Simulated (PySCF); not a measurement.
# What B3LYP and PBE0 cost for C6H8N2O

C6H8N2O (SMILES CNc1ccc[n+]([O-])c1) has 17 atoms, and is taken here as neutral and with spin multiplicity 1. A TDDFT calculation at the PBE0/def2-SVPD level (247 basis functions) needed 40 s in PySCF, on 1 thread of an Arm Neoverse V2. Every run below took under five minutes.

Neighbour distances include: N–O 1.26 Å, C–N 1.35 to 1.44 Å, C–C 1.38 to 1.40 Å, N–H 1.00 Å. TDDFT calculation with polarisability, run with PySCF 2.14.0 (with in-house routines). Settings: def2-SVPD (247 functions); density fitting. PBE0 (6 singlets and 2 triplets) took 40 s on 1 thread of an Arm Neoverse V2. Result: lowest singlet excitation 4.24 eV, HOMO–LUMO gap 5.00 eV.

Another geometry was used too. Neighbour distances include: N–O 1.25 Å, C–N 1.37 to 1.43 Å, C–C 1.38 to 1.41 Å, N–H 1.01 Å. TDDFT calculation with polarisability, run with PySCF 2.14.0 (with in-house routines). Settings: def2-SVPD (247 functions); density fitting; continuum solvent, cyclohexane. B3LYP (6 singlets) took 76 s on 1 thread of an Intel Xeon Platinum 8488C (Sapphire Rapids). Result: lowest singlet excitation 4.03 eV, HOMO–LUMO gap 4.59 eV.

Each time is the wall time of a single run on a host shared with other jobs, which makes it rough. Results belong to these settings; their convergence is not shown here.
